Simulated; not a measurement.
# The cost of calculations on GaAlSiH4F

GaAlSiH4F has 8 atoms, and is taken here with a charge of +1 and with spin multiplicity 1. A run at the CCSD(T)/def2-SVP level (102 basis functions) needed 6.6 s, on 2 threads of an Arm Neoverse V2. Every run below took under ten seconds.

Neighbour distances include: Ga–Al 2.58 Å, Ga–F 2.11 Å, Al–Si 2.47 Å, Si–F 1.75 Å. Single points, computed with an electronic-structure code. Each run used 2 threads of an Arm Neoverse V2.

| Method | Basis | Energy (hartree) | Correlation energy (hartree) | Wall time | Notes |
| --- | --- | --- | --- | --- | --- |
| MP2 | def2-TZVPP (219 functions) | −2556.37807 | −0.64244 | 5.7 s | 20 frozen orbitals |
| CCSD(T) | def2-SVP (102 functions) | −2555.74927 | −0.57705 | 6.6 s | 20 frozen orbitals |

No ratio is drawn from the two times, since the runs differ in settings.

The CCSD(T)/def2-SVP run was launched with `dft run input.yaml --threads 2 --pin off --max-ram 4350MiB --events-out events.jsonl --progress --plain --runs-dir runs`.

Times are wall-clock times, each measured once on a shared host, where other jobs can slow it. The times of the program are those of a development build of December 2026. Unless noted, its times include a search for a lower state from other starts. The results hold for the settings shown, and need not be converged.
